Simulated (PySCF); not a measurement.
# C6H8O: results and run times by method

C6H8O (SMILES O=CC=CC1CC1) has 15 atoms, and is taken here as neutral and with spin multiplicity 1. An NMR calculation at the PBE0/pcSseg-1 level (159 basis functions) needed 17 s in PySCF, on 1 thread of an Arm Neoverse V1. Every run below took under a minute.

Neighbour distances: C–O 1.21 Å, C–C 1.34 to 1.51 Å, C–H 1.08 to 1.11 Å. NMR calculations, computed with PySCF 2.14.0 (with in-house routines). Settings: pcSseg-1 (159 functions); density fitting. Hardware for each run: 1 thread of an Arm Neoverse V1.

| Method | Mean C shielding (ppm) | Mean H shielding (ppm) | HOMO–LUMO gap (eV) | Wall time | Notes |
| --- | --- | --- | --- | --- | --- |
| CAM-B3LYP | 92.7 | 27.98 | 7.93 | 21 s | continuum solvent, water |
| PBE0 | 97.2 | 28.02 | 5.44 | 17 s | also field gradients |

No cost ratio is given, since the runs differ in settings.

Each time is the wall time of a single run on a shared host, where other jobs can slow it. Results belong to these settings; their convergence is not shown here.
